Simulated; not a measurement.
# The cost of calculations on C2H6ClF3Si2

C2H6ClF3Si2 (SMILES F[SiH2]C(F)(F)[SiH2]CCl) has 14 atoms, and is taken here as neutral and with spin multiplicity 1. A run at the r²SCAN-D4/def2-SVP level (154 basis functions) finished in 4.2 s, on 4 threads of an Arm Neoverse N1.

Neighbour distances include: C–Cl 1.79 Å, Si–F 1.61 Å, Si–C 1.91 to 1.94 Å, C–F 1.39 Å. Single points, run with an electronic-structure code. Hardware for each run: 4 threads of an Arm Neoverse N1.

| Method | Basis | Energy (hartree) | Wall time | Notes |
| --- | --- | --- | --- | --- |
| r²SCAN-D4 | def2-SVP (154 functions) | −1417.69783 | 4.2 s | no search from other starts |
| HF | STO-3G (58 functions) | −1398.24229 | 0.42 s |  |

No cost ratio is given, since the runs differ in settings.

The r²SCAN-D4/def2-SVP run was launched with `dft run input.yaml --threads 4 --pin off --max-ram 7830MiB --events-out events.jsonl --progress --plain --runs-dir runs`.

Each time is the wall time of a single run on a shared host, where other jobs can slow it. The times of the program are those of a development build of December 2026. Unless noted, its times include a search for a lower state from other starts. Results belong to these settings; their convergence is not shown here.
